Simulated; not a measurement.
# The cost of calculations on Li3SbS3

The system is a crystal of composition Li3SbS3. A run at the HSE06 level (7 atoms, 4×4×4 k mesh) finished in 88 s, on 4 threads of an Arm Neoverse V1.

Cell: 7 atoms, space group R3m, edges of 6.327 Å, angles of 115.1°, 19.99 Å³ per atom. Single points with forces, stress and bands on a path, run with an electronic-structure code. Settings: no spin polarisation. Hardware for each run: 4 threads of an Arm Neoverse V1.

| Method | Basis | k mesh | Gap (eV) | Pressure (GPa) | Largest force (eV/Å) | Wall time |
| --- | --- | --- | --- | --- | --- | --- |
| PBE | PAW, 420 eV | 6×6×6 | 2.62 | 0.8 | 0.316 | 5.5 s |
| r²SCAN | PAW, 500 eV | 6×6×6 | 2.98 | 0.0 | 0.004 | 8.4 s |
| HSE06 | PAW, 420 eV | 4×4×4 | 3.45 | −0.6 | 0.176 | 88 s |
| PBE0 | PAW, 420 eV | 4×4×4 | 4.15 | −0.6 | 0.196 | 88 s |

No ratio to PBE is drawn for r²SCAN, HSE06 or PBE0, since the runs differ in settings.

Starting cell: 7 atoms, space group R3m, edges of 6.359 Å, angles of 115.2°, 20.16 Å³ per atom. Relaxation of cell and atoms, computed with an electronic-structure code. Settings: plane waves to 500 eV with PAW; a 6×6×6 k mesh; no spin polarisation. r²SCAN took 25 s on 4 threads of an Arm Neoverse V1. Result: relaxed volume 19.99 Å³/atom, gap 2.98 eV.

The HSE06 run was launched with `dft run input.yaml --threads 4 --pin off --max-ram 5529MiB --backend cpu --events-out ev --progress --plain --runs-dir out`.

Times are wall-clock times, each measured once on a host shared with other jobs, which makes it rough. The times of the program are those of a development build of December 2026. Gaps are read on the k mesh, which can miss the band edges. The results hold for the settings shown, and need not be converged.
